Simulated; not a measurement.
# CaMg3O4: results and run times by method

The system is a periodic cell of composition CaMg3O4. A run at the HSE06 level (64 atoms, 1×1×1 k mesh) took 17 s, on one NVIDIA GB300 GPU and 8 threads of an Arm Neoverse V2. Every run below took under a minute.

Cell: 64 atoms, space group P1, edges of 8.760 Å, angles of 90°, 10.50 Å³ per atom. Single points with forces, populations and analysis of states, run with an electronic-structure code. Settings: a 1×1×1 k mesh; no spin polarisation. Hardware for each run: one NVIDIA GB300 GPU and 8 threads of an Arm Neoverse V2.
- r²SCAN (plane waves to 500 eV with PAW): 3.5 s; gap 4.96 eV, largest force 0.148 eV/Å
- HSE06 (plane waves to 420 eV with PAW): 17 s; gap 5.87 eV, largest force 0.126 eV/Å

No ratio is drawn from the two times, since the runs differ in settings.

The HSE06 run was launched with `dft run in.yaml --threads 8 --pin off --max-ram 76000MiB --runs-dir r --events-out ev --progress --plain --backend cuda --devices 0,`.

Each time is the wall time of a single run on a shared host, where other jobs can slow it. Other jobs may have used the GPU too. The program was a development build of December 2026, and later builds may differ in speed. Gaps are read on the k mesh, which can miss the band edges. The 1×1×1 mesh is coarse, and a denser one would cost more. Results belong to these settings; their convergence is not shown here.
